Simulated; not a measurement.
# The cost of calculations on C3H8Ge

C3H8Ge (SMILES C[CH][CH2][GeH2+]) has 12 atoms, and is taken here with a charge of +1 and with spin multiplicity 2. A run at the CCSD(T)/def2-SVP level (114 basis functions) took 58 s, on 2 threads of an Arm Neoverse V1.

Neighbour distances: Ge–C 2.11 Å, C–C 1.41 to 1.48 Å, Ge–H 1.54 Å, C–H 1.09 to 1.10 Å. Single points, computed with an electronic-structure code. Settings: unrestricted. Each one ran with 2 threads of an Arm Neoverse V1.
- MP2 (def2-TZVPP, 253 functions; 12 frozen orbitals): 18 s; energy −2194.10596 hartree, correlation energy −0.73034 hartree
- CCSD(T) (def2-SVP, 114 functions; 12 frozen orbitals): 58 s; energy −2193.66944 hartree, correlation energy −0.69059 hartree

No cost ratio is given, since the runs differ in settings.

Another geometry was used too. Neighbour distances: Ge–C 2.32 Å, C–C 1.37 to 1.47 Å, Ge–H 1.77 to 1.78 Å, C–H 1.09 Å. Single point, computed with an electronic-structure code. Settings: def2-SVP (114 functions); unrestricted; no search from other starts. r²SCAN-D4 took 5.1 s on 2 threads of an Arm Neoverse V1. Result: energy −2195.31092 hartree.

The CCSD(T)/def2-SVP run was launched with `dft run input.yaml --threads 2 --pin off --max-ram 4350MiB --events-out events.jsonl --progress --plain --runs-dir runs`.

Times are wall-clock times, each measured once on a shared host, where other jobs can slow it. The program was a development build of December 2026, and later builds may differ in speed. Unless noted, its times include a search for a lower state from other starts. The results hold for the settings shown, and need not be converged.
